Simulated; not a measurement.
# What PBE and CCSD(T) cost for AlBH3OF

AlBH3OF has 7 atoms, and is taken here as neutral and with spin multiplicity 1. A run at the CCSD(T)/def2-TZVPP level (177 basis functions) needed 69 s, on 2 threads of an AMD EPYC 7571. Every run below took under five minutes.

Neighbour distances: Al–O 2.00 Å, B–F 1.27 Å, B–O 1.21 Å, Al–H 1.60 Å. Single points, computed with an electronic-structure code. Settings: def2-TZVPP (177 functions). Each one ran with 2 threads of an AMD EPYC 7571.

| Method | Energy (hartree) | Correlation energy (hartree) | HOMO–LUMO gap (eV) | Wall time | Notes |
| --- | --- | --- | --- | --- | --- |
| PBE-D4 | −443.96154 | – | – | 3.3 s |  |
| r²SCAN-D4 | −444.19581 | – | – | 6.5 s |  |
| B3LYP-D4 | −444.36060 | – | – | 5.5 s |  |
| PBE0-D4 | −443.98867 | – | 5.73 | 4.6 s |  |
| ωB97M-V | −444.24262 | – | – | 13 s |  |
| CCSD(T) | −443.53835 | −0.70394 | – | 69 s | 8 frozen orbitals |

On like hardware and at like settings, r²SCAN-D4 took about 2.0 times as long as PBE-D4, ωB97M-V about 3.8 times and CCSD(T) about 21 times.

The CCSD(T) run was launched with `dft run in.yaml --threads 2 --pin off --events-out ev --progress --plain --max-ram 4352MiB`.

Times are wall-clock times, each measured once on a host shared with other jobs, which makes it rough. The program was a development build of December 2026, and later builds may differ in speed. Unless noted, its times include a search for a lower state from other starts. Results belong to these settings; their convergence is not shown here.
